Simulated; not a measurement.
# C2H11BO2Si at 2 levels of theory: results, times and hardware

C2H11BO2Si has 17 atoms, and is taken here as neutral and with spin multiplicity 1. A run at the r²SCAN-D4/def2-SVP level (143 basis functions) took 5.7 s, on 2 threads of an Arm Neoverse N1. Every run below took under ten seconds.

Neighbour distances include: Si–O 1.59 Å, Si–C 1.91 Å, B–O 1.37 Å, B–C 1.61 Å. No bond of normal length joins C2H9BOSi and H2O, which come within 1.93 Å. Single points, computed with an electronic-structure code. Each run used 2 threads of an Arm Neoverse N1.

| Method | Basis | Energy (hartree) | HOMO–LUMO gap (eV) | Wall time | Notes |
| --- | --- | --- | --- | --- | --- |
| r²SCAN-D4 | def2-SVP (143 functions) | −547.25019 | 6.51 | 5.7 s | no search from other starts |
| HF | STO-3G (45 functions) | −538.94948 | – | 0.44 s |  |

No cost ratio is given, since the runs differ in settings.

The r²SCAN-D4/def2-SVP run was launched with `dft run input.yaml --threads 2 --pin off --max-ram 6090MiB --events-out events.jsonl --progress --plain --runs-dir runs`.

Each time is the wall time of a single run on a shared host, where other jobs can slow it. The times of the program are those of a development build of December 2026. Unless noted, its times include a search for a lower state from other starts. The results hold for the settings shown, and need not be converged.
